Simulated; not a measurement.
# C6H7ClO at 2 levels of theory: results, times and hardware

C6H7ClO (SMILES OC1C=CC(Cl)=CC1) has 15 atoms, and is taken here as neutral and with spin multiplicity 1. A run at the r²SCAN-D4/def2-SVP level (151 basis functions) finished in 5.4 s, on 2 threads of an Intel Xeon at 2.5 GHz (Skylake/Cascade Lake). Every run below took under ten seconds.

Neighbour distances include: C–Cl 1.73 Å, C–O 1.42 Å, C–C 1.33 to 1.53 Å, O–H 0.96 Å. Single points, run with an electronic-structure code. Each one ran with 2 threads of an Intel Xeon at 2.5 GHz (Skylake/Cascade Lake).

| Method | Basis | Energy (hartree) | HOMO–LUMO gap (eV) | Wall time | Notes |
| --- | --- | --- | --- | --- | --- |
| r²SCAN-D4 | def2-SVP (151 functions) | −767.65823 | 3.70 | 5.4 s | no search from other starts |
| HF | STO-3G (51 functions) | −756.87073 | – | 0.98 s |  |

No ratio is drawn from the two times, since the runs differ in settings.

The r²SCAN-D4/def2-SVP run was launched with `dft run input.yaml --threads 2 --pin off --max-ram 5220MiB --events-out events.jsonl --progress --plain --runs-dir runs`.

Times are wall-clock times, each measured once on a host shared with other jobs, which makes it rough. The program was a development build of December 2026, and later builds may differ in speed. Unless noted, its times include a search for a lower state from other starts. Results belong to these settings; their convergence is not shown here.
